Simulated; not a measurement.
# Timings for NiB31P32: r²SCAN and HSE06

The system is a supercell of composition NiB31P32 with a charge of −1 per cell. A run at the HSE06 level (64 atoms, 1×1×1 shifted k mesh) took 17 s, on one NVIDIA GB200 GPU and 8 threads of an Arm Neoverse V2.

Cell: 64 atoms, edges of 9.040 Å, angles of 90°, 11.54 Å³ per atom. Single points with forces, populations and analysis of states, computed with an electronic-structure code. Settings: a 1×1×1 shifted k mesh; spin-polarised; symmetry off. Each one ran with one NVIDIA GB200 GPU and 8 threads of an Arm Neoverse V2.
- r²SCAN (plane waves to 500 eV with PAW): 5.0 s; gap 0.78 eV, largest force 0.102 eV/Å, net moment 2.00 μB
- HSE06 (plane waves to 420 eV with PAW): 17 s; largest force 0.582 eV/Å

No ratio is drawn from the two times, since the runs differ in settings. At one k point in this cell, the results of HSE06 may be off.

The HSE06 run was launched with `dft run in.yaml --threads 8 --pin off --max-ram 118750MiB --runs-dir r --events-out ev --progress --plain --backend cuda --devices 0, --max-vram 170GiB`.

Each time is the wall time of a single run on a shared host, where other jobs can slow it. Other jobs may have used the GPU too. The program was a development build of December 2026, and later builds may differ in speed. With spin, its times can include a search for a lower state. Gaps lie between the cell's highest filled and lowest empty level on the k mesh. Results belong to these settings; their convergence is not shown here.
